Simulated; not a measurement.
What r²SCAN and CCSD(T) cost for C7H9Al

C7H9Al (SMILES Cc1cccc[c]1[AlH2]) has 17 atoms, and is taken here as neutral and with spin multiplicity 1. A run at the CCSD(T)/def2-SVP level (161 basis functions) took 40 s, on 4 threads of an Arm Neoverse V2. Every run below took under a minute.

Neighbour distances: Al–C 1.96 Å, C–C 1.40 to 1.51 Å, Al–H 1.60 Å, C–H 1.10 to 1.11 Å. Single points, computed with an electronic-structure code. Hardware for each run: 4 threads of an Arm Neoverse V2.

Method   Basis                       Energy (hartree)  Correlation energy (hartree)  Wall time  Notes
MP2      def2-TZVPP (385 functions)  −513.52728        −1.20393                      12 s       12 frozen orbitals
CCSD(T)  def2-SVP (161 functions)    −513.04877        −1.09749                      40 s       12 frozen orbitals

No cost ratio is given, since the runs differ in settings.

Another geometry was used too. Neighbour distances: Al–C 1.98 Å, C–C 1.38 to 1.50 Å, Al–H 1.55 Å, C–H 1.08 to 1.09 Å. Single point, computed with an electronic-structure code. Settings: def2-SVP (161 functions); no search from other starts. r²SCAN-D4 took 2.2 s on 4 threads of an Arm Neoverse V2. Result: energy −514.11077 hartree.

The CCSD(T)/def2-SVP run was launched with:
    dft run input.yaml --threads 4 --pin off --max-ram 7830MiB --events-out events.jsonl --progress --plain --runs-dir runs

Each time is the wall time of a single run on a host shared with other jobs, which makes it rough. The times of the program are those of a development build of December 2026. Unless noted, its times include a search for a lower state from other starts. Results belong to these settings; their convergence is not shown here.
